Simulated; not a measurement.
# What PBE and r²SCAN0 cost for CH6Cl2GeSi

CH6Cl2GeSi (SMILES C[Si](Cl)(Cl)[GeH3]) has 11 atoms, and is taken here as neutral and with spin multiplicity 3, which need not be its ground state. A run at the r²SCAN0-D3(BJ)/pcseg-2 level (259 basis functions) took 67 s, on 4 threads of an Arm Neoverse V2. Every run below took under five minutes.

Neighbour distances include: Ge–Si 2.38 Å, Si–Cl 2.06 Å, Si–C 1.85 Å, Ge–H 1.53 to 1.54 Å. Single points, computed with an electronic-structure code. Settings: unrestricted. Each one ran with 4 threads of an Arm Neoverse V2.
- PBE-D3(BJ) (6-31G, 87 functions): 7.0 s; energy −3327.11194 hartree
- r²SCAN0-D3(BJ) (pcseg-2, 259 functions): 67 s; energy −3328.46287 hartree

No ratio is drawn from the two times, since the runs differ in settings.

The r²SCAN0-D3(BJ)/pcseg-2 run was launched with `dft run in.yaml --threads 4 --pin off --events-out ev --progress --plain --max-ram 11315MiB`.

Times are wall-clock times, each measured once on a host shared with other jobs, which makes it rough. The program was a development build of December 2026, and later builds may differ in speed. Unless noted, its times include a search for a lower state from other starts. The results hold for the settings shown, and need not be converged.
